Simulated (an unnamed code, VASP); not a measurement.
# Ru34Ni: results and run times by method

The system is a supercell of composition Ru34Ni. A run at the r²SCAN level (35 atoms, 2×2×2 k mesh) took 52 s in the unnamed code, on one NVIDIA H100 GPU and 2 threads of an AMD EPYC 7R13 (Zen 3).

Cell: 35 atoms, edges of 8.168, 8.168 and 8.574 Å, angles of 90°, 90° and 120°, 14.15 Å³ per atom. Single point with forces, run with the unnamed code. Settings: plane waves to 500 eV with PAW (an earlier set); a 2×2×2 k mesh; spin-polarised. r²SCAN took 52 s on one NVIDIA H100 GPU and 2 threads of an AMD EPYC 7R13 (Zen 3). Result: no gap, largest force 0.149 eV/Å, net moment 1.26 μB.

Cell: 35 atoms, edges of 8.168, 8.168 and 8.574 Å, angles of 90°, 90° and 120°, 14.15 Å³ per atom. Its atoms' positions may differ from those above. Single point with forces, stress and populations, computed with VASP 6.6.1. Settings: plane waves to 520 eV with PAW (Ni, Ru_pv); a 1×1×1 k mesh; spin-polarised; PBE. Result: pressure 5.4 GPa, largest force 0.017 eV/Å.

Times are wall-clock times, each measured once on a shared host, where other jobs can slow it. Other jobs may have used the GPU too. The unnamed code was a development build of December 2026, and later builds may differ in speed. With spin, its times can include a search for a lower state. The 1×1×1 mesh is coarse, and a denser one would cost more. Some runs may not have reached the lowest state. The results hold for the settings shown, and need not be converged.
